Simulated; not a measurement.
# How long does HSE06 take for SnSe2O6?

The system is a crystal of composition SnSe2O6. A run at the HSE06 level (18 atoms, 4×2×2 k mesh) needed 56 s, on one NVIDIA H100 GPU and 4 threads of an AMD EPYC 7R13 (Zen 3).

Cell: 18 atoms, space group P2_1/c, edges of 4.808, 8.586 and 7.030 Å, angles of 90°, 111.3° and 90°, 15.02 Å³ per atom. Single points with forces, stress and bands on a path, computed with an electronic-structure code. Settings: no spin polarisation. Each run used one NVIDIA H100 GPU and 4 threads of an AMD EPYC 7R13 (Zen 3).
- PBE (plane waves to 420 eV with PAW; 6×4×4 mesh): 11 s; gap 3.47 eV, pressure 5.7 GPa, largest force 0.809 eV/Å
- r²SCAN (plane waves to 500 eV with PAW; 6×4×4 mesh): 6.4 s; gap 4.02 eV, pressure 0.0 GPa, largest force 0.005 eV/Å
- HSE06 (plane waves to 420 eV with PAW; 4×2×2 mesh): 56 s; gap 5.01 eV, pressure −1.3 GPa, largest force 0.570 eV/Å
- PBE0 (plane waves to 420 eV with PAW; 4×2×2 mesh): 72 s; gap 5.77 eV, pressure −1.4 GPa, largest force 0.566 eV/Å

No ratio to PBE is drawn for r²SCAN, HSE06 or PBE0, since the runs differ in settings.

Starting cell: 18 atoms, space group P2_1/c, edges of 4.922, 8.726 and 7.290 Å, angles of 90°, 112.8° and 90°, 16.03 Å³ per atom. Relaxation of cell and atoms, run with an electronic-structure code. Settings: plane waves to 500 eV with PAW; a 6×4×4 k mesh; no spin polarisation. r²SCAN took 37 s on one NVIDIA H100 GPU and 4 threads of an AMD EPYC 7R13 (Zen 3). Result: relaxed volume 15.02 Å³/atom, gap 4.02 eV.

Each time is the wall time of a single run on a host shared with other jobs, which makes it rough. Other jobs may have used the GPU too. The times of the program are those of a development build of December 2026. Gaps are read on the k mesh, which can miss the band edges. The results hold for the settings shown, and need not be converged.
